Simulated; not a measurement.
# What r²SCAN and CCSD(T) cost for PH2SeS

PH2SeS (SMILES [S]P[SeH]) has 5 atoms, and is taken here as neutral and with spin multiplicity 2. A run at the CCSD(T)/def2-SVP level (78 basis functions) finished in 13 s, on 1 thread of an Intel Xeon 6975P-C (Granite Rapids).

Neighbour distances: P–Se 2.27 Å, P–S 1.96 Å, Se–H 1.47 Å, P–H 1.43 Å. Single points, run with an electronic-structure code. Settings: unrestricted. Each one ran with 1 thread of an Intel Xeon 6975P-C (Granite Rapids).
- MP2 (def2-TZVPP, 160 functions; 19 frozen orbitals): 8.7 s; energy −3139.88405 hartree, correlation energy −0.58081 hartree
- CCSD(T) (def2-SVP, 78 functions; 19 frozen orbitals): 13 s; energy −3139.25673 hartree, correlation energy −0.51764 hartree

No cost ratio is given, since the runs differ in settings.

Another geometry was used too. Neighbour distances: P–Se 2.27 Å, P–S 1.98 Å, Se–H 1.45 Å, P–H 1.40 Å. Single point, computed with an electronic-structure code. Settings: def2-SVP (78 functions); unrestricted; no search from other starts. r²SCAN-D4 took 2.0 s on 1 thread of an Intel Xeon 6975P-C (Granite Rapids). Result: energy −3141.71448 hartree.

The CCSD(T)/def2-SVP run was launched with `dft run input.yaml --threads 1 --pin off --max-ram 2610MiB --events-out events.jsonl --progress --plain --runs-dir runs`.

Times are wall-clock times, each measured once on a shared host, where other jobs can slow it. The program was a development build of December 2026, and later builds may differ in speed. Unless noted, its times include a search for a lower state from other starts. Results belong to these settings; their convergence is not shown here.
